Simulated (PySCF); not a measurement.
How long does PBE0 take for C3H12Si3?

C3H12Si3 (SMILES C1[SiH2]C[SiH2]C[SiH2]1) has 18 atoms, and is taken here as neutral and with spin multiplicity 1. An NMR calculation at the PBE0/pcSseg-1 level (183 basis functions) finished in 19 s in PySCF, on 1 thread of an Intel Xeon 6975P-C (Granite Rapids).

Neighbour distances: Si–C 1.88 to 1.89 Å, Si–H 1.50 Å, C–H 1.10 Å. NMR calculations, run with PySCF 2.14.0 (with in-house routines). Settings: pcSseg-1 (183 functions); density fitting. Each run used 1 thread of an Intel Xeon 6975P-C (Granite Rapids).

Method  Mean C shielding (ppm)  Mean H shielding (ppm)  HOMO–LUMO gap (eV)  Wall time  Notes
KT2     190.4                   28.94                   6.71                24 s
PBE0    193.2                   29.15                   8.82                19 s       also field gradients

No cost ratio is given, since the runs differ in settings.

Each time is the wall time of a single run on a shared host, where other jobs can slow it. The results hold for the settings shown, and need not be converged.
